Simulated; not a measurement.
# What PBE and r²SCAN cost for VPO5

The system is a crystal of composition VPO5. A run at the r²SCAN level (14 atoms, 4×4×5 k mesh) needed 52 s, on 1 thread of an Intel Xeon Platinum 8259CL (Cascade Lake). Every run below took under a minute.

Cell: 14 atoms, space group P4/nmm, edges of 6.189, 6.189 and 4.220 Å, angles of 90°, 11.55 Å³ per atom. Single points with forces, stress, populations, fields on a grid and field gradients, computed with an electronic-structure code. Settings: a 4×4×5 k mesh; no spin polarisation. Each one ran with 1 thread of an Intel Xeon Platinum 8259CL (Cascade Lake).
- PBE (plane waves to 420 eV with PAW): 28 s; gap 1.46 eV, pressure 5.8 GPa, largest force 0.673 eV/Å
- r²SCAN (plane waves to 500 eV with PAW): 52 s; gap 1.71 eV, pressure −0.6 GPa, largest force 1.127 eV/Å

No ratio is drawn from the two times, since the runs differ in settings. The forces show that the atoms are well away from equilibrium.

The r²SCAN run was launched with `dft run input.yaml --threads 1 --pin off --max-ram 2560MiB --backend cpu --events-out ev --progress --plain --runs-dir out`.

Each time is the wall time of a single run on a shared host, where other jobs can slow it. The program was a development build of December 2026, and later builds may differ in speed. Gaps are read on the k mesh, which can miss the band edges. Results belong to these settings; their convergence is not shown here.
